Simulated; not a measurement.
# C4H2F2N2 at 3 levels of theory: results, times and hardware

C4H2F2N2 (SMILES Fc1cc(F)ncn1) has 10 atoms, and is taken here as neutral and with spin multiplicity 1. A run at the CCSD(T)/def2-SVP level (122 basis functions) needed 66 s, on 2 threads of an AMD EPYC (Zen 3). Every run below took under five minutes.

Neighbour distances: C–F 1.32 Å, C–N 1.32 to 1.33 Å, C–C 1.39 Å, C–H 1.09 to 1.10 Å. Single points, run with an electronic-structure code. Hardware for each run: 2 threads of an AMD EPYC (Zen 3).
- MP2 (def2-TZVPP, 276 functions; 8 frozen orbitals): 24 s; energy −462.08306 hartree, correlation energy −1.48536 hartree
- CCSD(T) (def2-SVP, 122 functions; 8 frozen orbitals): 66 s; energy −461.29382 hartree, correlation energy −1.24591 hartree

No cost ratio is given, since the runs differ in settings.

Another geometry was used too. Neighbour distances: C–F 1.33 Å, C–N 1.32 Å, C–C 1.39 Å, C–H 1.08 Å. Single point, computed with an electronic-structure code. Settings: def2-SVP (122 functions); no search from other starts. r²SCAN-D4 took 5.4 s on 2 threads of an AMD EPYC (Zen 3). Result: energy −462.24105 hartree, HOMO–LUMO gap 4.95 eV.

The CCSD(T)/def2-SVP run was launched with `dft run input.yaml --threads 2 --pin off --max-ram 5220MiB --events-out events.jsonl --progress --plain --runs-dir runs`.

Each time is the wall time of a single run on a shared host, where other jobs can slow it. The times of the program are those of a development build of December 2026. Unless noted, its times include a search for a lower state from other starts. Results belong to these settings; their convergence is not shown here.
